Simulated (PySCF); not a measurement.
# The cost of calculations on C6H10OS

C6H10OS (SMILES O=S1C2CCC1CC2) has 18 atoms, and is taken here as neutral and with spin multiplicity 1. An NMR calculation at the B3LYP/6-31++G** level (208 basis functions) needed 25 s in PySCF, on 1 thread of an Intel Xeon 6975P-C (Granite Rapids). Every run below took under a minute.

Neighbour distances: S–O 1.46 Å, C–S 1.86 Å, C–C 1.52 to 1.54 Å, C–H 1.09 Å. NMR calculations with field gradients, run with PySCF 2.14.0 (with in-house routines). Settings: density fitting. Hardware for each run: 1 thread of an Intel Xeon 6975P-C (Granite Rapids).

| Method | Basis | Mean C shielding (ppm) | Mean H shielding (ppm) | HOMO–LUMO gap (eV) | Wall time | Notes |
| --- | --- | --- | --- | --- | --- | --- |
| B3LYP | 6-31++G** (208 functions) | 154.3 | 29.78 | 5.98 | 25 s |  |
| PBE0 | pcSseg-1 (193 functions) | 147.1 | 29.63 | 7.44 | 27 s | also fields on a grid |

No cost ratio is given, since the runs differ in settings.

Times are wall-clock times, each measured once on a host shared with other jobs, which makes it rough. The results hold for the settings shown, and need not be converged.
